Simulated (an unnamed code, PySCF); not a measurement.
# C4H6O2 at 5 levels of theory: results, times and hardware

C4H6O2 (SMILES COC=CC=O) has 12 atoms, and is taken here as neutral and with spin multiplicity 1. A run at the CCSD(T)/def2-SVP level (114 basis functions) took 8.4 s in the unnamed code, on 2 threads of an AMD EPYC 9R45 (Zen 5).

Neighbour distances: C–O 1.22 to 1.43 Å, C–C 1.36 to 1.46 Å, C–H 1.10 to 1.14 Å. Single points, run with the unnamed code. Each run used 2 threads of an AMD EPYC 9R45 (Zen 5).

| Method | Basis | Energy (hartree) | Correlation energy (hartree) | HOMO–LUMO gap (eV) | Dipole (D) | Wall time | Notes |
| --- | --- | --- | --- | --- | --- | --- | --- |
| PBE0 | def2-SVPD (174 functions) | −305.88902 | – | 5.92 | 4.38 | 2.7 s | also forces |
| MP2 | def2-TZVPP (270 functions) | −305.88445 | −1.11362 | – | – | 4.2 s | 6 frozen orbitals |
| CCSD(T) | def2-SVP (114 functions) | −305.38897 | −0.97451 | – | – | 8.4 s | 6 frozen orbitals |

No ratio to PBE0/def2-SVPD is drawn for MP2/def2-TZVPP or CCSD(T)/def2-SVP, since the runs differ in settings.

Another geometry was used too. Neighbour distances: C–O 1.21 to 1.42 Å, C–C 1.34 to 1.45 Å, C–H 1.08 to 1.11 Å. NMR calculation, run with PySCF 2.14.0 (with in-house routines). Settings: pcSseg-1 (132 functions); density fitting; continuum solvent, benzene; OPBE. Result: mean C shielding 56.1 ppm, mean H shielding 25.75 ppm, HOMO–LUMO gap 3.43 eV.

Another geometry was used too. Neighbour distances: C–O 1.21 to 1.41 Å, C–C 1.34 to 1.45 Å, C–H 1.08 to 1.11 Å. Single point, computed with the unnamed code. Settings: def2-SVP (114 functions); no search from other starts. r²SCAN-D4 took 0.90 s on 2 threads of an AMD EPYC 9R45 (Zen 5). Result: energy −306.04471 hartree, HOMO–LUMO gap 3.78 eV.

The CCSD(T)/def2-SVP run was launched with `dft run input.yaml --threads 2 --pin off --max-ram 5220MiB --events-out events.jsonl --progress --plain --runs-dir runs`.

Times are wall-clock times, each measured once on a host shared with other jobs, which makes it rough. The unnamed code was a development build of December 2026, and later builds may differ in speed. Unless noted, its times include a search for a lower state from other starts. Results belong to these settings; their convergence is not shown here.
